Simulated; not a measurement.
# LiGeSiH3ClF: results and run times by method

LiGeSiH3ClF has 8 atoms, and is taken here as neutral and with spin multiplicity 1. A run at the r²SCAN-D4/def2-SVP level (106 basis functions) took 2.1 s, on 2 threads of an Arm Neoverse V2.

Neighbour distances include: Ge–Cl 2.29 Å, Ge–Si 2.55 Å, Ge–F 2.21 Å, Li–Ge 2.85 Å. Single points, run with an electronic-structure code. Hardware for each run: 2 threads of an Arm Neoverse V2.

| Method | Basis | Energy (hartree) | Wall time | Notes |
| --- | --- | --- | --- | --- |
| r²SCAN-D4 | def2-SVP (106 functions) | −2935.25619 | 2.1 s | no search from other starts |
| HF | STO-3G (49 functions) | −2899.09773 | 0.22 s |  |

No ratio is drawn from the two times, since the runs differ in settings.

The r²SCAN-D4/def2-SVP run was launched with `dft run input.yaml --threads 2 --pin off --max-ram 4350MiB --events-out events.jsonl --progress --plain --runs-dir runs`.

Each time is the wall time of a single run on a shared host, where other jobs can slow it. The program was a development build of December 2026, and later builds may differ in speed. Unless noted, its times include a search for a lower state from other starts. The results hold for the settings shown, and need not be converged.
